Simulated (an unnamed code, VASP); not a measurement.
# The cost of calculations on BeIr

The system is a crystal of composition BeIr. A relaxation of cell and atoms at the r²SCAN+SOC level (2 atoms, 9×9×9 k mesh) finished in 38 s in the unnamed code, on 2 threads of an Arm Neoverse V1, building on an earlier run.

Starting cell: 2 atoms, space group Fm-3m, edges of 2.949 Å, angles of 60°, 9.06 Å³ per atom. Relaxation of cell and atoms, computed with the unnamed code. Further output: DOS, Bader charges, populations and fields on a grid. Settings: plane waves to 500 eV with fully relativistic PAW; a 9×9×9 k mesh; noncollinear spin; started from an earlier run. r²SCAN+SOC took 38 s on 2 threads of an Arm Neoverse V1. Result: relaxed volume 11.64 Å³/atom, no gap.

Starting cell: 2 atoms, space group Fm-3m, edges of 3.227 Å, angles of 60°, 11.88 Å³ per atom. Relaxation of cell and atoms, computed with VASP 6.6.1. Further output: populations. Settings: plane waves to 600 eV with PAW (Be, Ir); a 20×20×20 k mesh; spin-polarised; PBE. Result: relaxed volume 11.89 Å³/atom, no gap.

The r²SCAN+SOC run was launched with `dft run input.yaml --threads 2 --pin off --max-ram 3584MiB --backend cpu --events-out ev --progress --plain --runs-dir out`.

Each time is the wall time of a single run on a host shared with other jobs, which makes it rough. The times of the unnamed code are those of a development build of December 2026. Results belong to these settings; their convergence is not shown here.
